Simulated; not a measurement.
How long does CCSD(T) take for C2H6BeS?

C2H6BeS has 10 atoms, and is taken here as neutral and with spin multiplicity 1. A run at the CCSD(T)/def2-TZVPP level (207 basis functions) finished in 15 s, on 4 threads of an Intel Xeon 6975P-C (Granite Rapids), building on an earlier run. Every run below took under a minute.

Neighbour distances: C–S 1.83 Å, Be–S 1.91 Å, Be–C 1.67 Å, C–H 1.10 to 1.11 Å. Single points, run with an electronic-structure code. Settings: no search from other starts; started from an earlier run. Hardware for each run: 4 threads of an Intel Xeon 6975P-C (Granite Rapids).

Method     Basis                       Energy (hartree)  Correlation energy (hartree)  HOMO–LUMO gap (eV)  Dipole (D)  Wall time  Notes
LDA        def2-TZVP (154 functions)   −490.48265        –                             4.19                –           0.70 s
PBE-D4     def2-TZVP (154 functions)   −492.52332        –                             4.31                1.42        0.70 s     also forces
r²SCAN-D4  def2-TZVP (154 functions)   −492.75152        –                             4.90                –           1.1 s
HF         def2-TZVP (154 functions)   −491.47927        –                             11.17               –           0.55 s
HSE06-D4   def2-TZVP (154 functions)   −492.56402        –                             5.57                –           1.1 s
PBE0-D4    def2-TZVP (154 functions)   −492.57842        –                             6.34                –           0.85 s
ωB97M-V    def2-TZVP (154 functions)   −492.75714        –                             9.89                –           2.4 s
B2PLYP     def2-TZVP (154 functions)   −492.61761        –                             –                   –           1.8 s      7 frozen orbitals
MP2        def2-TZVP (154 functions)   −492.06214        −0.58287                      –                   –           0.70 s     7 frozen orbitals
RPA@PBE    def2-TZVP (154 functions)   −492.45825        −1.01329                      –                   –           1.7 s      7 frozen orbitals
CCSD(T)    def2-TZVPP (207 functions)  −492.15976        −0.67822                      –                   –           15 s       7 frozen orbitals

No ratio to PBE-D4/def2-TZVP is drawn for the higher levels, since the runs differ in settings.

The CCSD(T)/def2-TZVPP run was launched with:
    dft run in.yaml --threads 4 --pin off --events-out ev --progress --plain --max-ram 3916MiB

Each time is the wall time of a single run on a host shared with other jobs, which makes it rough. The times of the program are those of a development build of December 2026. Results belong to these settings; their convergence is not shown here.
